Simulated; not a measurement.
# The cost of calculations on CH4GeSi

CH4GeSi has 7 atoms, and is taken here as neutral and with spin multiplicity 1. A run at the CCSD(T)/def2-TZVPP level (177 basis functions) took 63 s, on 2 threads of an Arm Neoverse V1. Every run below took under five minutes.

Neighbour distances include: Ge–Si 2.63 Å, Ge–C 1.90 Å, Si–C 1.72 Å, Ge–H 1.54 to 1.63 Å. Single points, run with an electronic-structure code. Settings: def2-TZVPP (177 functions). Each run used 2 threads of an Arm Neoverse V1.

| Method | Energy (hartree) | Correlation energy (hartree) | HOMO–LUMO gap (eV) | Wall time | Notes |
| --- | --- | --- | --- | --- | --- |
| PBE-D4 | −2406.42832 | – | – | 2.8 s |  |
| r²SCAN-D4 | −2406.88038 | – | – | 5.5 s |  |
| B3LYP-D4 | −2407.02026 | – | – | 3.7 s |  |
| PBE0-D4 | −2406.51151 | – | 5.20 | 3.9 s |  |
| ωB97M-V | −2406.78197 | – | – | 14 s |  |
| CCSD(T) | −2405.00930 | −0.58716 | – | 63 s | 15 frozen orbitals |

On like hardware and at like settings, r²SCAN-D4 took about 2.0 times as long as PBE-D4, ωB97M-V about 4.9 times and CCSD(T) about 23 times.

The CCSD(T) run was launched with `dft run in.yaml --threads 2 --pin off --events-out ev --progress --plain --max-ram 4352MiB`.

Each time is the wall time of a single run on a host shared with other jobs, which makes it rough. The times of the program are those of a development build of December 2026. Unless noted, its times include a search for a lower state from other starts. The results hold for the settings shown, and need not be converged.
